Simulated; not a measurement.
# Timings for AcAs: PBE and r²SCAN

The system is a crystal of composition AcAs. A run at the r²SCAN level (2 atoms, 10×10×10 k mesh) took 4.2 s, on 4 threads of an Arm Neoverse V1. Every run below took under ten seconds.

Cell: 2 atoms, space group Pm-3m, edges of 3.875 Å, angles of 90°, 29.09 Å³ per atom. Single points with forces and stress, computed with an electronic-structure code. Settings: plane waves to 600 eV with PAW; no spin polarisation. Each one ran with 4 threads of an Arm Neoverse V1.

| Method | k mesh | Gap (eV) | Pressure (GPa) | Wall time |
| --- | --- | --- | --- | --- |
| PBE | 6×6×6 | none | 0.0 | 1.0 s |
| r²SCAN | 10×10×10 | none | −0.1 | 4.2 s |

No ratio is drawn from the two times, since the runs differ in settings.

The r²SCAN run was launched with `dft run input.yaml --threads 4 --pin off --max-ram 8192MiB --backend cpu --events-out ev --progress --plain --runs-dir out`.

Times are wall-clock times, each measured once on a host shared with other jobs, which makes it rough. The times of the program are those of a development build of December 2026. The results hold for the settings shown, and need not be converged.
